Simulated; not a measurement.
What PBE and CCSD(T) cost for GaAlHS

GaAlHS has 4 atoms, and is taken here as neutral and with spin multiplicity 6, which need not be its ground state. A run at the CCSD(T)/cc-pVDZ level (68 basis functions) needed 90 s, on 1 thread of an Arm Neoverse N1. Every run below took under five minutes.

Neighbour distances: Ga–Al 2.33 Å, Al–S 2.19 Å, S–H 1.35 Å. Single points, computed with an electronic-structure code. Settings: cc-pVDZ (68 functions). Each one ran with 1 thread of an Arm Neoverse N1.

Method            Energy (hartree)  Correlation energy (hartree)  Wall time  Notes
PBE               −2565.21303       –                             15 s       unrestricted
B97M-V            −2565.26911       –                             55 s       unrestricted
r²SCAN            −2565.74653       –                             44 s       unrestricted
HF                −2563.06060       –                             20 s       unrestricted
B3LYP             −2565.88587       –                             21 s       unrestricted
PBE0              −2565.30581       –                             21 s       unrestricted
ωB97M-V           −2565.64593       –                             80 s       unrestricted
B2PLYP            −2565.12090       –                             23 s       24 frozen orbitals; unrestricted
RPA@PBE           −2563.40596       −0.39187                      25 s       24 frozen orbitals; unrestricted
SC-NEVPT2(13,11)  −2563.23399       –                             55 s       frozen core; restricted open-shell
CCSD(T)           −2563.29341       −0.24126                      90 s       24 frozen orbitals; restricted open-shell

No ratio to PBE is drawn for the higher levels, because of different settings or searches for a lower state. The T1 diagnostic reaches 0.077, so coupled cluster is less dependable here than usual.

The CCSD(T) run was launched with:
    dft run in.yaml --threads 1 --pin off --events-out ev --progress --plain --max-ram 2393MiB

Times are wall-clock times, each measured once on a shared host, where other jobs can slow it. The times of the program are those of a development build of December 2026. Unless noted, its times include a search for a lower state from other starts. Results belong to these settings; their convergence is not shown here.
